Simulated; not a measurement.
# What PBE0-DH and PBE0 cost for C3H8AlCl

C3H8AlCl has 13 atoms, and is taken here with a charge of +1 and with spin multiplicity 2. A run at the PBE0/def2-SVPD level (175 basis functions) finished in 22 s, on 2 threads of an Intel Xeon at 2.5 GHz (Skylake/Cascade Lake). Every run below took under a minute.

Neighbour distances: Al–Cl 2.13 Å, Al–C 1.95 to 1.96 Å, C–C 1.54 Å, C–H 1.10 to 1.11 Å. Single point, computed with an electronic-structure code. Settings: def2-SVPD (175 functions); unrestricted. PBE0 took 22 s on 2 threads of an Intel Xeon at 2.5 GHz (Skylake/Cascade Lake). Result: energy −820.79263 hartree.

Another geometry was used too. Neighbour distances: Al–Cl 2.37 Å, Al–C 2.18 to 2.19 Å, C–C 1.71 Å, C–H 1.22 to 1.23 Å. The geometry need not be a minimum. Single point with forces, run with an electronic-structure code. Settings: 6-31G (69 functions); unrestricted. PBE0-DH (13 frozen orbitals) took 7.5 s on 4 threads of an AMD EPYC 9R45 (Zen 5). Result: energy −820.77529 hartree.

The PBE0/def2-SVPD run was launched with `dft run input.yaml --threads 2 --pin off --max-ram 5220MiB --events-out events.jsonl --progress --plain --runs-dir runs`.

Each time is the wall time of a single run on a shared host, where other jobs can slow it. The times of the program are those of a development build of December 2026. Unless noted, its times include a search for a lower state from other starts. The results hold for the settings shown, and need not be converged.
